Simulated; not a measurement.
# CaF2: results and run times by method

The system is a crystal of composition CaF2. A relaxation of cell and atoms at the r²SCAN+rVV10 level (3 atoms, 12×12×4 k mesh) needed 51 s, on 2 threads of an AMD EPYC 7R13 (Zen 3). Every run below took under ten minutes.

Starting cell: 3 atoms, space group P-6m2, edges of 3.376, 3.376 and 6.162 Å, angles of 90°, 90° and 120°, 20.28 Å³ per atom. Relaxation of cell and atoms, computed with an electronic-structure code. Settings: plane waves to 500 eV with PAW; a 12×12×4 k mesh; no spin polarisation. r²SCAN+rVV10 took 51 s on 2 threads of an AMD EPYC 7R13 (Zen 3). Result: relaxed volume 17.92 Å³/atom, gap 6.41 eV.

Starting cell: 12 atoms, space group P1, edges of 6.824, 6.834 and 6.261 Å, angles of 89.3°, 88.7° and 120.5°, 20.95 Å³ per atom. Relaxation of cell and atoms, run with an electronic-structure code. Settings: plane waves to 420 eV with PAW; a 6×6×4 k mesh; no spin polarisation. PBEsol took 5.4 min on one NVIDIA H100 GPU and 2 threads of an AMD EPYC 7R13 (Zen 3). Result: relaxed volume 20.70 Å³/atom, gap 6.08 eV.

The r²SCAN+rVV10 run was launched with `dft run input.yaml --threads 2 --pin off --max-ram 29491MiB --backend cpu --events-out ev --progress --plain --runs-dir out`.

Times are wall-clock times, each measured once on a shared host, where other jobs can slow it. Other jobs may have used the GPU too. The times of the program are those of a development build of December 2026. Gaps are read on the k mesh, which can miss the band edges. Results belong to these settings; their convergence is not shown here.
